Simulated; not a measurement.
# The cost of calculations on Na4Ge2As

The system is a crystal of composition Na4Ge2As. A run at the r²SCAN level (7 atoms, 10×10×4 k mesh) needed 40 s, on 1 thread of an AMD EPYC 9R45 (Zen 5). Every run below took under five minutes.

Starting cell: 7 atoms, space group Cmmm, edges of 8.234, 8.234 and 7.544 Å, angles of 90°, 90° and 154.9°, 31.04 Å³ per atom. Relaxation of cell and atoms, run with an electronic-structure code. Settings: plane waves to 420 eV with PAW; a 10×10×4 k mesh; no spin polarisation. PBE took 2.1 min on 1 thread of an AMD EPYC 9R45 (Zen 5). Result: relaxed volume 31.26 Å³/atom, no gap.

Another cell: 7 atoms, space group Cmmm, edges of 8.324, 8.324 and 7.405 Å, angles of 90°, 90° and 154.8°, 31.26 Å³ per atom. Single point with forces and stress, computed with an electronic-structure code. Settings: plane waves to 500 eV with PAW; a 10×10×4 k mesh; no spin polarisation. r²SCAN took 40 s on 1 thread of an AMD EPYC 9R45 (Zen 5). Result: no gap, pressure −0.7 GPa, largest force 0.339 eV/Å.

The r²SCAN run was launched with `dft run input.yaml --threads 1 --pin off --max-ram 2560MiB --backend cpu --events-out ev --progress --plain --runs-dir out`.

Times are wall-clock times, each measured once on a host shared with other jobs, which makes it rough. The times of the program are those of a development build of December 2026. Results belong to these settings; their convergence is not shown here.
